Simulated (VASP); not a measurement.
# Timings for SrIr3: PBE and r²SCAN

The system is a crystal of composition SrIr3. A run at the r²SCAN level (4 atoms, 8×8×8 k mesh) took 83 s in VASP, with 1 MPI rank on an Intel Xeon. Every run below took under five minutes.

Starting cell: 4 atoms, space group Pm-3m, edges of 4.144 Å, angles of 90°, 17.79 Å³ per atom. Relaxation of cell and atoms, run with VASP 6.6.1. Settings: plane waves to 600 eV with PAW (Ir, Sr_sv); a 12×12×12 k mesh; no spin polarisation. PBE took 4.2 min with 1 MPI rank on an Intel Xeon Platinum 8488C (Sapphire Rapids). Result: relaxed volume 17.66 Å³/atom, no gap.

Another cell: 4 atoms, space group Pm-3m, edges of 4.106 Å, angles of 90°, 17.31 Å³ per atom. Single point with fields on a grid, run with VASP 6.6.1. Settings: plane waves to 550 eV with PAW (Ir, Sr_sv); an 8×8×8 k mesh; no spin polarisation. r²SCAN took 83 s with 1 MPI rank on an Intel Xeon. Result: no gap, pressure 0.8 GPa.

The time of r²SCAN includes a first step with PBE, which took 22 s.

Each step of the r²SCAN run was launched with `mpirun -np 1 vasp_std > vasp.out`.

Times are wall-clock times, each measured once on a host shared with other jobs, which makes it rough. The results hold for the settings shown, and need not be converged.
